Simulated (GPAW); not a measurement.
# In6 at 2 levels of theory: results, times and hardware

The system is a slab of composition In6. A run at the r²SCAN level (6 atoms, 9×9×1 k mesh) needed 10 min in GPAW, on 1 thread of an Arm Neoverse V2.

Cell: 6 atoms, edges of 3.339, 3.339 and 28.673 Å, angles of 90°, 90° and 120°. Single points with forces, run with GPAW 26.7.0. Settings: plane waves to 450 eV with PAW; a 9×9×1 k mesh; no spin polarisation. Hardware for each run: 1 thread of an Arm Neoverse V2.

| Method | Gap (eV) | Largest force (eV/Å) | Wall time |
| --- | --- | --- | --- |
| PBE | none | 0.116 | 5.1 min |
| r²SCAN | none | 0.058 | 10 min |

At the same numerical settings on the same kind of machine, r²SCAN took about 2.0 times as long as PBE.

The r²SCAN run was launched with `OMP_NUM_THREADS=1 python run.py`.

Each time is the wall time of a single run on a shared host, where other jobs can slow it. The results hold for the settings shown, and need not be converged.
